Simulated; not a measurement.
# Timings for C2HFN2O: r²SCAN, CCSD(T) and more

C2HFN2O (SMILES Fc1ncon1) has 7 atoms, and is taken here as neutral and with spin multiplicity 1. A run at the CCSD(T)/def2-SVP level (89 basis functions) took 5.1 s, on 2 threads of an Arm Neoverse V2. Every run below took under ten seconds.

Neighbour distances include: C–F 1.30 Å, N–O 1.39 Å, C–O 1.33 Å, C–N 1.30 to 1.36 Å. Single points, run with an electronic-structure code. Hardware for each run: 2 threads of an Arm Neoverse V2.
- MP2 (def2-TZVPP, 200 functions; 6 frozen orbitals): 2.8 s; energy −360.76793 hartree, correlation energy −1.17150 hartree
- CCSD(T) (def2-SVP, 89 functions; 6 frozen orbitals): 5.1 s; energy −360.14249 hartree, correlation energy −0.98351 hartree

No ratio is drawn from the two times, since the runs differ in settings.

Another geometry was used too. Neighbour distances include: C–F 1.30 Å, N–O 1.35 Å, C–O 1.33 Å, C–N 1.29 to 1.36 Å. Single point, run with an electronic-structure code. Settings: def2-SVP (89 functions); no search from other starts. r²SCAN-D4 took 1.1 s on 2 threads of an Arm Neoverse V2. Result: energy −360.87041 hartree.

The CCSD(T)/def2-SVP run was launched with `dft run input.yaml --threads 2 --pin off --max-ram 4350MiB --events-out events.jsonl --progress --plain --runs-dir runs`.

Times are wall-clock times, each measured once on a shared host, where other jobs can slow it. The times of the program are those of a development build of December 2026. Unless noted, its times include a search for a lower state from other starts. Results belong to these settings; their convergence is not shown here.
